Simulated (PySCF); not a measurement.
# InSiH3OI2: results and run times by method

InSiH3OI2 has 8 atoms, and is taken here as neutral and with spin multiplicity 1. A run at the CCSD(T)/def2-SVP level (125 basis functions) finished in 6.8 min in PySCF, on 2 threads of an Intel Xeon Platinum 8488C (Sapphire Rapids). Every run below took under ten minutes.

Neighbour distances: In–I 2.62 to 2.63 Å, In–O 1.96 Å, Si–O 1.64 Å, Si–H 1.49 Å. Single points, run with PySCF 2.14.0. Settings: density fitting; core potential. Each one ran with 2 threads of an Intel Xeon Platinum 8488C (Sapphire Rapids).

| Method | Basis | Energy (hartree) | Correlation energy (hartree) | HOMO–LUMO gap (eV) | Dipole (D) | Wall time | Notes |
| --- | --- | --- | --- | --- | --- | --- | --- |
| PBE-D4 | def2-TZVPP (265 functions) | −1152.03294 | – | 3.26 | 0.88 | 60 s |  |
| SVWN5 | def2-TZVPP (265 functions) | −1149.45249 | – | 3.13 | 0.85 | 40 s |  |
| r²SCAN-D4 | def2-TZVPP (265 functions) | −1152.52973 | – | 3.73 | 0.86 | 85 s |  |
| B3LYP-D4 | def2-TZVPP (265 functions) | −1152.57971 | – | 4.66 | 0.90 | 39 s |  |
| PBE0-D4 | def2-TZVPP (265 functions) | −1152.11471 | – | 5.18 | 0.89 | 38 s |  |
| ωB97M-V | def2-TZVPP (265 functions) | −1152.15324 | – | 9.10 | 0.90 | 2.5 min |  |
| B2PLYP | def2-TZVPP (265 functions) | −1151.57154 | – | – | – | 39 s | 18 frozen orbitals |
| MP2 | def2-TZVPP (265 functions) | −1149.93145 | −1.62250 | – | – | 14 s | 18 frozen orbitals |
| CCSD(T) | def2-SVP (125 functions) | −1148.73008 | −0.65277 | – | – | 6.8 min | 18 frozen orbitals |

With matching settings and hardware, ωB97M-V/def2-TZVPP took about 2.5 times as long as PBE-D4/def2-TZVPP, B2PLYP/def2-TZVPP about 0.66 times and MP2/def2-TZVPP about 0.24 times. A ratio under one can come from fewer iterations or a quieter host. No ratio to PBE-D4/def2-TZVPP is drawn for CCSD(T)/def2-SVP, since the runs differ in settings.

The CCSD(T)/def2-SVP run was launched with `python input.py`.

Each time is the wall time of a single run on a host shared with other jobs, which makes it rough. Results belong to these settings; their convergence is not shown here.
